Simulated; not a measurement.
# What HF and CCSD(T) cost for C4H8O2

C4H8O2 has 14 atoms, and is taken here with a charge of +1 and with spin multiplicity 2. A run at the CCSD(T)/6-31G level (70 basis functions) finished in 31 s, on 1 thread of an Arm Neoverse V1. Every run below took under a minute.

Neighbour distances: C–O 1.20 to 1.35 Å, C–C 1.50 to 1.53 Å, O–H 0.97 Å, C–H 1.09 Å. Single points, computed with an electronic-structure code. Settings: unrestricted.
- HF (3-21G, 70 functions): 3.6 s on 1 thread of an Arm Neoverse V2; energy −303.83543 hartree
- B3LYP (6-31G*, 106 functions): 30 s on 1 thread of an Arm Neoverse V2; energy −307.33803 hartree
- MP2 (6-31G, 70 functions; 6 frozen orbitals): 5.4 s on 1 thread of an Arm Neoverse V1; energy −305.95387 hartree, correlation energy −0.56500 hartree
- CCSD (6-31G, 70 functions; 6 frozen orbitals): 22 s on 1 thread of an Arm Neoverse V1; energy −306.00980 hartree, correlation energy −0.62093 hartree
- CCSD(T) (6-31G, 70 functions; 6 frozen orbitals): 31 s on 1 thread of an Arm Neoverse V1; energy −306.02763 hartree, correlation energy −0.63876 hartree

No ratio to HF/3-21G is drawn for the higher levels, since the runs differ in hardware or settings. MP2/6-31G gives 88 % of the correlation energy of CCSD(T)/6-31G.

The CCSD(T)/6-31G run was launched with `dft run molecule.yaml --threads 1 --pin off --max-ram 3480MiB --events-out events.jsonl --progress --plain --runs-dir runs`.

Each time is the wall time of a single run on a host shared with other jobs, which makes it rough. The times of the program are those of a development build of December 2026. Unless noted, its times include a search for a lower state from other starts. Results belong to these settings; their convergence is not shown here.
